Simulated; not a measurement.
# What HF and r²SCAN cost for CH2BGaN

CH2BGaN (SMILES [BH][N][CH][Ga]) has 6 atoms, and is taken here as neutral and with spin multiplicity 2. A run at the r²SCAN-D4/def2-SVP level (84 basis functions) took 2.3 s, on 2 threads of an Intel Xeon at 2.7 GHz.

Neighbour distances include: Ga–C 2.10 Å, C–N 1.34 Å, B–N 1.26 Å, C–H 1.10 Å. Single points, computed with an electronic-structure code. Settings: unrestricted. Hardware for each run: 2 threads of an Intel Xeon at 2.7 GHz.

| Method | Basis | Energy (hartree) | Wall time | Notes |
| --- | --- | --- | --- | --- |
| r²SCAN-D4 | def2-SVP (84 functions) | −2043.29091 | 2.3 s | no search from other starts |
| HF | STO-3G (35 functions) | −2017.61140 | 5.4 s |  |

No cost ratio is given, since the runs differ in settings. ⟨S²⟩ of the unrestricted determinant reaches 1.75, against 0.75 for a pure spin state.

The r²SCAN-D4/def2-SVP run was launched with `dft run input.yaml --threads 2 --pin off --max-ram 4350MiB --events-out events.jsonl --progress --plain --runs-dir runs`.

Times are wall-clock times, each measured once on a host shared with other jobs, which makes it rough. The program was a development build of December 2026, and later builds may differ in speed. Unless noted, its times include a search for a lower state from other starts. The results hold for the settings shown, and need not be converged.
